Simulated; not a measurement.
# C4H12N2Si at 2 levels of theory: results, times and hardware

C4H12N2Si (SMILES [SiH3]NN1CCCC1) has 19 atoms, and is taken here as neutral and with spin multiplicity 1. A run at the r²SCAN-D4/def2-SVP level (162 basis functions) needed 2.7 s, on 4 threads of an Arm Neoverse V1. Every run below took under ten seconds.

Neighbour distances include: Si–N 1.72 Å, N–N 1.40 Å, C–N 1.45 to 1.46 Å, C–C 1.53 to 1.54 Å. Single points, computed with an electronic-structure code. Each run used 4 threads of an Arm Neoverse V1.

| Method | Basis | Energy (hartree) | Wall time | Notes |
| --- | --- | --- | --- | --- |
| r²SCAN-D4 | def2-SVP (162 functions) | −558.13583 | 2.7 s | no search from other starts |
| HF | STO-3G (51 functions) | −549.71325 | 0.26 s |  |

No cost ratio is given, since the runs differ in settings.

The r²SCAN-D4/def2-SVP run was launched with `dft run input.yaml --threads 4 --pin off --max-ram 7830MiB --events-out events.jsonl --progress --plain --runs-dir runs`.

Each time is the wall time of a single run on a host shared with other jobs, which makes it rough. The program was a development build of December 2026, and later builds may differ in speed. Unless noted, its times include a search for a lower state from other starts. Results belong to these settings; their convergence is not shown here.
